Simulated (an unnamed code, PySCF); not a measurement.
# Timings for C7H4N2: r²SCAN, CCSD(T) and more

C7H4N2 (SMILES C#Cn1cccc1C#N) has 13 atoms, and is taken here as neutral and with spin multiplicity 1. A run at the CCSD(T)/def2-SVP level (146 basis functions) needed 41 s in the unnamed code, on 4 threads of an Arm Neoverse V1.

Neighbour distances: C–N 1.16 to 1.40 Å, C–C 1.21 to 1.42 Å, C–H 1.07 to 1.09 Å. Single points, computed with the unnamed code. Each one ran with 4 threads of an Arm Neoverse V1.

| Method | Basis | Energy (hartree) | Correlation energy (hartree) | Wall time | Notes |
| --- | --- | --- | --- | --- | --- |
| MP2 | def2-TZVPP (335 functions) | −377.79009 | −1.46021 | 11 s | 9 frozen orbitals |
| CCSD(T) | def2-SVP (146 functions) | −377.20343 | −1.29295 | 41 s | 9 frozen orbitals |

No ratio is drawn from the two times, since the runs differ in settings.

Another geometry was used too. Neighbour distances: C–N 1.15 to 1.38 Å, C–C 1.20 to 1.40 Å, C–H 1.05 to 1.07 Å. NMR calculation with field gradients and fields on a grid, computed with PySCF 2.14.0 (with in-house routines). Settings: pcSseg-1 (173 functions); density fitting; PBE0. Result: mean C shielding 78.7 ppm, mean H shielding 25.91 ppm, HOMO–LUMO gap 5.79 eV.

Neighbour distances: C–N 1.15 to 1.38 Å, C–C 1.20 to 1.40 Å, C–H 1.05 to 1.07 Å. Single point, run with the unnamed code. Settings: def2-SVP (146 functions); no search from other starts. r²SCAN-D4 took 2.0 s on 4 threads of an Arm Neoverse V1. Result: energy −378.04291 hartree.

The CCSD(T)/def2-SVP run was launched with `dft run input.yaml --threads 4 --pin off --max-ram 7830MiB --events-out events.jsonl --progress --plain --runs-dir runs`.

Each time is the wall time of a single run on a shared host, where other jobs can slow it. The unnamed code was a development build of December 2026, and later builds may differ in speed. Unless noted, its times include a search for a lower state from other starts. The results hold for the settings shown, and need not be converged.
